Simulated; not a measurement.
C2H9AlClN: results and run times by method

C2H9AlClN (SMILES [CH3][Al-]([CH3])([NH3+])[Cl]) has 14 atoms, and is taken here as neutral and with spin multiplicity 3, which need not be its ground state. A run at the RPA@HF/def2-TZVP level (221 basis functions) took 34 s, on 4 threads of an Arm Neoverse V1. Every run below took under five minutes.

Neighbour distances include: Al–Cl 2.17 Å, Al–N 2.05 Å, Al–C 1.96 Å, N–H 1.01 to 1.02 Å. Single points, computed with an electronic-structure code. Settings: unrestricted. Each run used 4 threads of an Arm Neoverse V1.

Method        Basis                      Energy (hartree)  Correlation energy (hartree)  Wall time  Notes
CAM-B3LYP-D4  cc-pVTZ (284 functions)    −838.94045        –                             87 s
RPA@HF        def2-TZVP (221 functions)  −837.81103        −1.00677                      34 s       13 frozen orbitals; density fitting

No ratio is drawn from the two times, since the runs differ in settings.

The RPA@HF/def2-TZVP run was launched with:
    dft run in.yaml --threads 4 --pin off --events-out ev --progress --plain --max-ram 10444MiB

Times are wall-clock times, each measured once on a shared host, where other jobs can slow it. The times of the program are those of a development build of December 2026. Unless noted, its times include a search for a lower state from other starts. Results belong to these settings; their convergence is not shown here.
